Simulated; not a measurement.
# The cost of calculations on ZrMn2N2

The system is a crystal of composition ZrMn2N2. A run at the r²SCAN level (5 atoms, 12×12×12 k mesh) finished in 5.4 min, on 1 thread of an Arm Neoverse V1. Every run below took under ten minutes.

Cell: 5 atoms, space group Immm, edges of 5.433 Å, angles of 147°, 138.4° and 54.1°, 11.51 Å³ per atom. Single points with forces, stress and populations, computed with an electronic-structure code. Settings: a 12×12×12 k mesh; spin-polarised. Hardware for each run: 1 thread of an Arm Neoverse V1.

| Method | Basis | Gap (eV) | Pressure (GPa) | Largest force (eV/Å) | Net moment (μB) | Wall time | Notes |
| --- | --- | --- | --- | --- | --- | --- | --- |
| PBE | PAW, 420 eV | none | 0.0 | 0.000 | 4.67 | 3.6 min | started from an earlier run; also bands on a path, DOS, Bader charges and fields on a grid |
| r²SCAN | PAW, 500 eV | none | 6.3 | 1.075 | 5.98 | 5.4 min |  |

No ratio is drawn from the two times, since the runs differ in settings.

The r²SCAN run was launched with `dft run input.yaml --threads 1 --pin off --max-ram 2560MiB --backend cpu --events-out ev --progress --plain --runs-dir out`.

Each time is the wall time of a single run on a host shared with other jobs, which makes it rough. The program was a development build of December 2026, and later builds may differ in speed. With spin, its times can include a search for a lower state. Some runs may not have reached the lowest state. The results hold for the settings shown, and need not be converged.
